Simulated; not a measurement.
# The cost of calculations on Mn3Al

The system is a crystal of composition Mn3Al. A relaxation of cell and atoms at the r²SCAN level (4 atoms, 12×12×12 k mesh) finished in 2.1 min, on 1 thread of an Intel Xeon 6975P-C (Granite Rapids).

Starting cell: 4 atoms, space group Fm-3m, edges of 4.042 Å, angles of 60°, 11.67 Å³ per atom. Relaxations of cell and atoms, computed with an electronic-structure code. Further output: populations. Settings: a 12×12×12 k mesh; spin-polarised. Hardware for each run: 1 thread of an Intel Xeon 6975P-C (Granite Rapids).
- PBE (plane waves to 420 eV with PAW): 35 s; relaxed volume 11.64 Å³/atom, no gap, net moment 2.91 μB
- PBEsol (plane waves to 420 eV with PAW): 51 s; relaxed volume 11.09 Å³/atom, no gap, net moment 1.79 μB
- r²SCAN (plane waves to 500 eV with PAW): 2.1 min; relaxed volume 13.15 Å³/atom, no gap, net moment 6.24 μB

No ratio to PBE is drawn for r²SCAN, since the runs differ in settings.

The r²SCAN run was launched with `dft run input.yaml --threads 1 --pin off --max-ram 2560MiB --backend cpu --events-out ev --progress --plain --runs-dir out`.

Each time is the wall time of a single run on a host shared with other jobs, which makes it rough. The program was a development build of December 2026, and later builds may differ in speed. With spin, its times can include a search for a lower state. Some runs may not have reached the lowest state. The results hold for the settings shown, and need not be converged.
